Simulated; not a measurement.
# Timings for C3H7BCa: HF and r²SCAN

C3H7BCa has 12 atoms, and is taken here as neutral and with spin multiplicity 1. A run at the r²SCAN-D4/def2-SVP level (115 basis functions) took 3.3 s, on 2 threads of an Arm Neoverse V1. Every run below took under ten seconds.

Neighbour distances include: Ca–C 2.93 to 3.09 Å, Ca–B 2.25 Å, C–C 1.33 to 1.47 Å, B–C 1.66 Å. Single points, computed with an electronic-structure code. Each run used 2 threads of an Arm Neoverse V1.
- r²SCAN-D4 (def2-SVP, 115 functions; no search from other starts): 3.3 s; energy −820.56307 hartree
- HF (STO-3G, 40 functions): 0.22 s; energy −810.51270 hartree

No ratio is drawn from the two times, since the runs differ in settings.

The r²SCAN-D4/def2-SVP run was launched with `dft run input.yaml --threads 2 --pin off --max-ram 4350MiB --events-out events.jsonl --progress --plain --runs-dir runs`.

Each time is the wall time of a single run on a host shared with other jobs, which makes it rough. The program was a development build of December 2026, and later builds may differ in speed. Unless noted, its times include a search for a lower state from other starts. Results belong to these settings; their convergence is not shown here.
